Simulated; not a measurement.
# Timings for Hf31TaHO64: PBEsol and HSE06

The system is a supercell of composition Hf31TaHO64. A run at the HSE06 level (97 atoms, 1×1×1 shifted k mesh) took 51 s, on one NVIDIA GB200 GPU and 8 threads of an Arm Neoverse V2. Every run below took under a minute.

Cell: 97 atoms, edges of 10.192, 10.353 and 10.541 Å, angles of 90°, 99.6° and 90°, 11.31 Å³ per atom. Single point with forces, populations and analysis of states, run with an electronic-structure code. Settings: plane waves to 420 eV with PAW; a 1×1×1 shifted k mesh; no spin polarisation; symmetry off. HSE06 took 51 s on one NVIDIA GB200 GPU and 8 threads of an Arm Neoverse V2. Result: gap 3.98 eV, largest force 0.232 eV/Å.

Starting cell: 97 atoms, edges of 10.192, 10.353 and 10.541 Å, angles of 90°, 99.6° and 90°, 11.31 Å³ per atom. Its atoms' positions may differ from those above. Relaxation of the atoms, computed with an electronic-structure code. Further output: populations. Settings: plane waves to 420 eV with PAW; a 1×1×1 shifted k mesh; no spin polarisation; symmetry off. PBEsol took 12 s on one NVIDIA GB200 GPU and 8 threads of an Arm Neoverse V2. Result: gap 2.62 eV.

The HSE06 run was launched with `dft run in.yaml --threads 8 --pin off --max-ram 118750MiB --runs-dir r --events-out ev --progress --plain --backend cuda --devices 0, --max-vram 170GiB`.

Each time is the wall time of a single run on a shared host, where other jobs can slow it. Other jobs may have used the GPU too. The times of the program are those of a development build of December 2026. Gaps lie between the cell's highest filled and lowest empty level on the k mesh. Results belong to these settings; their convergence is not shown here.
